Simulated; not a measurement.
# C12H14FeO2: results and run times by method

C12H14FeO2 has 29 atoms, and is taken here as neutral and with spin multiplicity 1. A run at the CCSD(T)/def2-SVP level (297 basis functions) needed 20 s, on one NVIDIA H100 GPU and 2 threads of an AMD EPYC 7R13 (Zen 3), building on an earlier run. Every run below took under a minute.

Neighbour distances include: Fe–C 2.03 to 2.04 Å, C–O 1.42 Å, C–C 1.44 to 1.50 Å, O–H 0.98 Å. Single points, run with an electronic-structure code. Settings: no search from other starts. Each run used one NVIDIA H100 GPU and 2 threads of an AMD EPYC 7R13 (Zen 3).
- PBE-D4 (def2-SVP, 297 functions; started from an earlier run): 2.2 s; energy −1878.35771 hartree, HOMO–LUMO gap 3.01 eV
- r²SCAN-D4 (def2-TZVP, 563 functions; density fitting; started from an earlier run): 3.2 s; energy −1879.79658 hartree, HOMO–LUMO gap 3.37 eV
- HF (STO-3G, 102 functions): 1.4 s; energy −1853.24638 hartree, HOMO–LUMO gap 13.00 eV
- PBE0-D4 (def2-SVP, 297 functions; started from an earlier run): 2.5 s; energy −1878.37119 hartree, HOMO–LUMO gap 6.10 eV
- MP2 (def2-TZVP, 563 functions; 19 frozen orbitals; started from an earlier run): 4.5 s; energy −1877.84319 hartree, correlation energy −3.09932 hartree
- CCSD(T) (def2-SVP, 297 functions; 19 frozen orbitals; started from an earlier run): 20 s; energy −1876.58071 hartree, correlation energy −2.67694 hartree

No ratio to PBE-D4/def2-SVP is drawn for the higher levels, because of different settings or a start from an earlier run.

The CCSD(T)/def2-SVP run was launched with `dft run in.yaml --threads 2 --pin off --events-out ev --progress --plain --max-ram 32768MiB --backend cuda --devices 0, --max-vram 18GiB`.

Each time is the wall time of a single run on a host shared with other jobs, which makes it rough. Other jobs may have used the GPU too. The program was a development build of December 2026, and later builds may differ in speed. Results belong to these settings; their convergence is not shown here.
